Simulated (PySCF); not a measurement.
# How long does PBE0 take for C5H13AsGe?

C5H13AsGe (SMILES C=CC[AsH][GeH2][CH2]C) has 20 atoms, and is taken here as neutral and with spin multiplicity 1. An NMR calculation at the PBE0/pcSseg-1 level (232 basis functions) needed 1.7 min in PySCF, on 1 thread of an Arm Neoverse N1.

Neighbour distances include: Ge–As 2.43 Å, C–As 2.00 Å, Ge–C 1.97 Å, C–C 1.34 to 1.52 Å. NMR calculations, computed with PySCF 2.14.0 (with in-house routines). Settings: pcSseg-1 (232 functions); density fitting. Each run used 1 thread of an Arm Neoverse N1.

| Method | Mean C shielding (ppm) | Mean H shielding (ppm) | HOMO–LUMO gap (eV) | Wall time | Notes |
| --- | --- | --- | --- | --- | --- |
| PBE0 | 121.3 | 28.50 | 6.63 | 1.7 min | also field gradients |
| ωB97X-D | 121.6 | 28.66 | 10.12 | 2.2 min |  |

No cost ratio is given, since the runs differ in settings.

Times are wall-clock times, each measured once on a shared host, where other jobs can slow it. The results hold for the settings shown, and need not be converged.
